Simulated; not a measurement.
# Timings for GeSiHF3: HF and r²SCAN

GeSiHF3 has 6 atoms, and is taken here as neutral and with spin multiplicity 1. A run at the r²SCAN-D4/def2-SVP level (97 basis functions) took 3.6 s, on 1 thread of an Intel Xeon 6975P-C (Granite Rapids). Every run below took under ten seconds.

Neighbour distances: Ge–Si 1.87 Å, Ge–F 1.70 Å, Si–H 1.17 Å. No bond of normal length joins GeSiHF, F and F, which come within 1.49 Å. Single points, run with an electronic-structure code. Each one ran with 1 thread of an Intel Xeon 6975P-C (Granite Rapids).
- r²SCAN-D4 (def2-SVP, 97 functions; no search from other starts): 3.6 s; energy −2665.45262 hartree
- HF (STO-3G, 43 functions): 0.72 s; energy −2631.60383 hartree

No ratio is drawn from the two times, since the runs differ in settings.

The r²SCAN-D4/def2-SVP run was launched with `dft run input.yaml --threads 1 --pin off --max-ram 2610MiB --events-out events.jsonl --progress --plain --runs-dir runs`.

Times are wall-clock times, each measured once on a host shared with other jobs, which makes it rough. The times of the program are those of a development build of December 2026. Unless noted, its times include a search for a lower state from other starts. Results belong to these settings; their convergence is not shown here.
